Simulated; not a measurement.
# C4H9NSi at 3 levels of theory: results, times and hardware

C4H9NSi (SMILES CC[SiH2]CC#N) has 15 atoms, and is taken here as neutral and with spin multiplicity 1. A run at the CCSD(T)/def2-SVP level (133 basis functions) needed 22 s, on 2 threads of an Intel Xeon Platinum 8259CL (Cascade Lake). Every run below took under a minute.

Neighbour distances include: Si–C 1.88 to 1.91 Å, C–N 1.16 Å, C–C 1.45 to 1.53 Å, Si–H 1.49 to 1.50 Å. Single points, run with an electronic-structure code. Each one ran with 2 threads of an Intel Xeon Platinum 8259CL (Cascade Lake).
- MP2 (def2-TZVPP, 323 functions; 10 frozen orbitals): 13 s; energy −501.17853 hartree, correlation energy −0.98750 hartree
- CCSD(T) (def2-SVP, 133 functions; 10 frozen orbitals): 22 s; energy −500.75279 hartree, correlation energy −0.90211 hartree

No cost ratio is given, since the runs differ in settings.

Another geometry was used too. Neighbour distances include: Si–C 1.90 to 1.93 Å, C–N 1.14 Å, C–C 1.43 to 1.53 Å, Si–H 1.46 to 1.47 Å. Single point, run with an electronic-structure code. Settings: def2-SVP (133 functions); no search from other starts. r²SCAN-D4 took 2.6 s on 2 threads of an Intel Xeon Platinum 8259CL (Cascade Lake). Result: energy −501.67153 hartree, HOMO–LUMO gap 7.62 eV.

The CCSD(T)/def2-SVP run was launched with `dft run input.yaml --threads 2 --pin off --max-ram 5220MiB --events-out events.jsonl --progress --plain --runs-dir runs`.

Each time is the wall time of a single run on a host shared with other jobs, which makes it rough. The times of the program are those of a development build of December 2026. Unless noted, its times include a search for a lower state from other starts. Results belong to these settings; their convergence is not shown here.
